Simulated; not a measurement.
# What HF and r²SCAN cost for CH3GeInO

CH3GeInO has 7 atoms, and is taken here as neutral and with spin multiplicity 1. A run at the r²SCAN-D4/def2-SVP level (101 basis functions) needed 2.2 s, on 2 threads of an Arm Neoverse V1.

Neighbour distances include: In–Ge 3.05 Å, In–O 2.29 Å, Ge–O 1.66 Å, Ge–C 1.90 Å. Single points, run with an electronic-structure code. Each run used 2 threads of an Arm Neoverse V1.

| Method | Basis | Energy (hartree) | Wall time | Notes |
| --- | --- | --- | --- | --- |
| r²SCAN-D4 | def2-SVP (101 functions) | −2381.91521 | 2.2 s | no search from other starts; core potential |
| HF | STO-3G (58 functions) | −7847.50611 | 0.67 s |  |

No ratio is drawn from the two times, since the runs differ in settings.

The r²SCAN-D4/def2-SVP run was launched with `dft run input.yaml --threads 2 --pin off --max-ram 4350MiB --events-out events.jsonl --progress --plain --runs-dir runs`.

Times are wall-clock times, each measured once on a host shared with other jobs, which makes it rough. The times of the program are those of a development build of December 2026. Unless noted, its times include a search for a lower state from other starts. Results belong to these settings; their convergence is not shown here.
